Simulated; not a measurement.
# The cost of calculations on GaHOCl2

GaHOCl2 has 5 atoms, and is taken here with a charge of −1 and with spin multiplicity 2. A run at the CCSD(T)/def2-SVP level (87 basis functions) finished in 43 s, on 1 thread of an Arm Neoverse N1. Every run below took under a minute.

Neighbour distances: Ga–Cl 2.29 to 2.30 Å, Ga–O 1.85 Å, O–H 0.97 Å. Single points, computed with an electronic-structure code. Settings: def2-SVP (87 functions); unrestricted. Hardware for each run: 1 thread of an Arm Neoverse N1.

| Method | Energy (hartree) | Correlation energy (hartree) | Wall time | Notes |
| --- | --- | --- | --- | --- |
| PBE | −2919.91495 | – | 5.4 s |  |
| SVWN5 | −2914.14342 | – | 2.9 s |  |
| r²SCAN | −2920.57317 | – | 16 s |  |
| HF | −2917.27575 | – | 3.6 s |  |
| B3LYP | −2920.73989 | – | 9.6 s |  |
| PBE0-D4 | −2920.03842 | – | 9.6 s |  |
| ωB97M-V | −2920.50118 | – | 39 s |  |
| B2PLYP | −2919.93394 | – | 11 s | 20 frozen orbitals |
| MP2 | −2917.92792 | −0.65217 | 3.9 s | 20 frozen orbitals |
| RPA@PBE | −2918.20874 | −0.98949 | 8.4 s | 20 frozen orbitals |
| CCSD(T) | −2917.96149 | −0.68574 | 43 s | 20 frozen orbitals |

No ratio to PBE is drawn for the higher levels, because of different settings or searches for a lower state. MP2 gives 95 % of the correlation energy of CCSD(T).

The CCSD(T) run was launched with `dft run job.yaml --threads 1 --pin off --max-ram 3480MiB --events-out events.jsonl --progress --plain --runs-dir runs`.

Each time is the wall time of a single run on a host shared with other jobs, which makes it rough. The times of the program are those of a development build of December 2026. Unless noted, its times include a search for a lower state from other starts. Results belong to these settings; their convergence is not shown here.
